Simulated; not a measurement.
How long does r²SCAN take for KIr4O8?

The system is a crystal of composition KIr4O8. A run at the r²SCAN level (13 atoms, 6×6×6 k mesh) took 4.3 min, on 1 thread of an AMD EPYC 7R43 (Zen 3), building on an earlier run. Every run below took under ten minutes.

Starting cell: 13 atoms, space group I4/m, edges of 3.178, 7.344 and 7.344 Å, angles of 92.7°, 102.5° and 77.5°, 12.57 Å³ per atom. Relaxation of cell and atoms, run with an electronic-structure code. Further output: DOS, Bader charges, populations and fields on a grid. Settings: plane waves to 420 eV with PAW; a 6×6×6 k mesh; no spin polarisation; started from an earlier run. PBE took 5.3 min on 2 threads of an AMD EPYC 7571. Result: relaxed volume 12.51 Å³/atom, no gap.

Another cell: 13 atoms, space group I4/m, edges of 3.163, 7.309 and 7.309 Å, angles of 92.7°, 102.5° and 77.5°, 12.39 Å³ per atom. Single point with forces, stress, bands on a path, DOS, Bader charges, populations and fields on a grid, run with an electronic-structure code. Settings: plane waves to 500 eV with PAW; a 6×6×6 k mesh; no spin polarisation; started from an earlier run. r²SCAN took 4.3 min on 1 thread of an AMD EPYC 7R43 (Zen 3). Result: no gap, pressure −2.3 GPa, largest force 0.276 eV/Å.

The r²SCAN run was launched with:
    dft run input.yaml --threads 1 --pin off --max-ram 2560MiB --backend cpu --events-out ev --progress --plain --runs-dir out

Each time is the wall time of a single run on a host shared with other jobs, which makes it rough. The program was a development build of December 2026, and later builds may differ in speed. The results hold for the settings shown, and need not be converged.
